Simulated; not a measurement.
# C8H12BN5 at 3 levels of theory: results, times and hardware

C8H12BN5 has 26 atoms, and is taken here with a charge of +1 and with spin multiplicity 2. A run at the PBE0-D4/def2-SVP level (256 basis functions) needed 55 s, on 4 threads of an AMD EPYC 7B13 (Zen 3). Every run below took under a minute.

Neighbour distances: C–N 1.17 to 1.51 Å, B–C 1.58 to 1.61 Å, C–H 1.10 to 1.11 Å. No bond of normal length joins C4H12N and C4BN4, which come within 2.34 Å. Single points, run with an electronic-structure code. Settings: def2-SVP (256 functions); unrestricted; no search from other starts. Each run used 4 threads of an AMD EPYC 7B13 (Zen 3).

| Method | Energy (hartree) | Wall time | Notes |
| --- | --- | --- | --- |
| BLYP-D4 | −609.66147 | 27 s | started from an earlier run |
| PBE-D4 | −609.08632 | 26 s | started from an earlier run |
| PBE0-D4 | −609.09409 | 55 s |  |

No ratio to PBE-D4 is drawn for PBE0-D4, since the runs differ in settings.

The PBE0-D4 run was launched with `dft run in.yaml --threads 4 --pin off --events-out ev --progress --plain --max-ram 6963MiB`.

Each time is the wall time of a single run on a host shared with other jobs, which makes it rough. The program was a development build of December 2026, and later builds may differ in speed. Results belong to these settings; their convergence is not shown here.
